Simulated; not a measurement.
# C3H8OSi at 8 levels of theory: results, times and hardware

C3H8OSi (SMILES OC1([SiH3])CC1) has 13 atoms, and is taken here as neutral and with spin multiplicity 1. A run at the CCSD(T)/def2-TZVPP level (278 basis functions) took 1.8 min, on 4 threads of an Intel Xeon Platinum 8488C (Sapphire Rapids). Every run below took under five minutes.

Neighbour distances include: Si–C 1.87 Å, C–O 1.41 Å, C–C 1.49 to 1.51 Å, Si–H 1.49 Å. Single points, computed with an electronic-structure code. Each one ran with 4 threads of an Intel Xeon Platinum 8488C (Sapphire Rapids).

| Method | Basis | Energy (hartree) | Correlation energy (hartree) | HOMO–LUMO gap (eV) | Dipole (D) | Wall time | Notes |
| --- | --- | --- | --- | --- | --- | --- | --- |
| PBE-D4 | def2-TZVPP (278 functions) | −483.50090 | – | 5.67 | 1.21 | 1.8 s | also forces |
| r²SCAN-D4 | def2-TZVPP (278 functions) | −483.75230 | – | 6.42 | 1.25 | 3.1 s | also forces |
| B3LYP-D4 | def2-TZVPP (278 functions) | −483.93075 | – | 7.44 | 1.26 | 3.7 s | also forces |
| PBE0-D4 | def2-TZVPP (278 functions) | −483.54867 | – | 7.92 | – | 2.2 s |  |
| ωB97X-V | def2-TZVPP (278 functions) | −483.78746 | – | 12.25 | – | 5.5 s |  |
| B2PLYP | def2-TZVPP (278 functions) | −483.60282 | – | – | – | 4.3 s | 9 frozen orbitals |
| MP2 | def2-QZVPP (538 functions) | −483.04574 | −0.93332 | – | – | 20 s | 9 frozen orbitals |
| CCSD(T) | def2-TZVPP (278 functions) | −483.04995 | −0.95549 | – | – | 1.8 min | 9 frozen orbitals |

At the same numerical settings on the same kind of machine, r²SCAN-D4/def2-TZVPP took about 1.7 times as long as PBE-D4/def2-TZVPP, and B3LYP-D4/def2-TZVPP about 2.0 times. No ratio to PBE-D4/def2-TZVPP is drawn for the other higher levels, since the runs differ in settings.

The CCSD(T)/def2-TZVPP run was launched with `dft run in.yaml --threads 4 --pin off --events-out ev --progress --plain --max-ram 10444MiB`.

Each time is the wall time of a single run on a host shared with other jobs, which makes it rough. The program was a development build of December 2026, and later builds may differ in speed. Unless noted, its times include a search for a lower state from other starts. The results hold for the settings shown, and need not be converged.
